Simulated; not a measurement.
How long does CCSD(T) take for SiNH4O2F?

SiNH4O2F (SMILES N[Si](O)(O)F) has 9 atoms, and is taken here as neutral and with spin multiplicity 1. A run at the CCSD(T)/def2-TZVPP level (222 basis functions) took 25 s, on 4 threads of an Intel Xeon 6975P-C (Granite Rapids).

Neighbour distances include: Si–F 1.59 Å, Si–O 1.63 Å, Si–N 1.69 Å, O–H 0.96 Å. Single points, computed with an electronic-structure code. Each one ran with 4 threads of an Intel Xeon 6975P-C (Granite Rapids).

Method      Basis                       Energy (hartree)  Correlation energy (hartree)  HOMO–LUMO gap (eV)  Dipole (D)  Wall time  Notes
BLYP-D4     def2-TZVPP (222 functions)  −597.27783        –                             5.93                –           0.85 s
revPBE-D4   def2-TZVPP (222 functions)  −597.16181        –                             6.12                –           0.80 s
B97M-V      def2-TZVPP (222 functions)  −597.15315        –                             6.78                –           2.5 s
r²SCAN-D4   def2-TZVPP (222 functions)  −597.15412        –                             7.17                1.67        1.7 s      also forces
HSE06-D4    def2-TZVPP (222 functions)  −596.86211        –                             7.76                –           1.2 s
PBE0-D4     def2-TZVPP (222 functions)  −596.88232        –                             8.54                –           1.1 s
r²SCANh-D4  def2-TZVPP (222 functions)  −597.13560        –                             8.01                –           1.6 s
PBE-QIDH    def2-TZVPP (222 functions)  −596.76299        –                             –                   –           2.0 s      9 frozen orbitals
MP2         def2-QZVPP (418 functions)  −596.43755        −1.14703                      –                   –           7.5 s      9 frozen orbitals
RPA@PBE     def2-TZVPP (222 functions)  −596.82007        −1.61358                      –                   –           2.6 s      9 frozen orbitals
CCSD(T)     def2-TZVPP (222 functions)  −596.37295        −1.10746                      –                   –           25 s       9 frozen orbitals

At the same numerical settings on the same kind of machine, PBE-QIDH/def2-TZVPP took about 0.80 times as long as B97M-V/def2-TZVPP, RPA@PBE/def2-TZVPP about as long and CCSD(T)/def2-TZVPP about 9.8 times. A ratio under one can come from fewer iterations or a quieter host. No ratio to B97M-V/def2-TZVPP is drawn for MP2/def2-QZVPP, since the runs differ in settings.

Neighbour distances at the start include: Si–F 1.62 Å, Si–O 1.61 to 1.62 Å, Si–N 1.71 Å, O–H 0.95 Å. Geometry optimisation, run with an electronic-structure code. Settings: def2-TZVP (185 functions). PBE0-D4 took 37 s on one NVIDIA H100 GPU and 2 threads of an AMD EPYC 7R13 (Zen 3). Result: energy −596.87725 hartree, dipole 1.55 D.

Neighbour distances include: Si–F 1.59 Å, Si–O 1.63 Å, Si–N 1.69 Å, O–H 0.96 Å. Single points, run with an electronic-structure code. Settings: def2-TZVPP (222 functions).

Method   Energy (hartree)  Correlation energy (hartree)  HOMO–LUMO gap (eV)  Dipole (D)  Wall time  Hardware                                            Notes
PBE-D4   −596.84949        –                             6.13                1.51        4.3 s      2 threads, AMD EPYC 7R13 (Zen 3)                    also forces
CCSD(T)  −596.37282        −1.10737                      –                   –           3.2 s      1 × NVIDIA H100 + 2 threads, AMD EPYC 7R13 (Zen 3)  9 frozen orbitals

No cost ratio is given, since the runs differ in hardware and settings.

The CCSD(T)/def2-TZVPP (CPU) run was launched with:
    dft run in.yaml --threads 4 --pin off --events-out ev --progress --plain --max-ram 10444MiB

Times are wall-clock times, each measured once on a host shared with other jobs, which makes it rough. Other jobs may have used the GPU too. The program was a development build of December 2026, and later builds may differ in speed. Unless noted, its times include a search for a lower state from other starts. The results hold for the settings shown, and need not be converged.
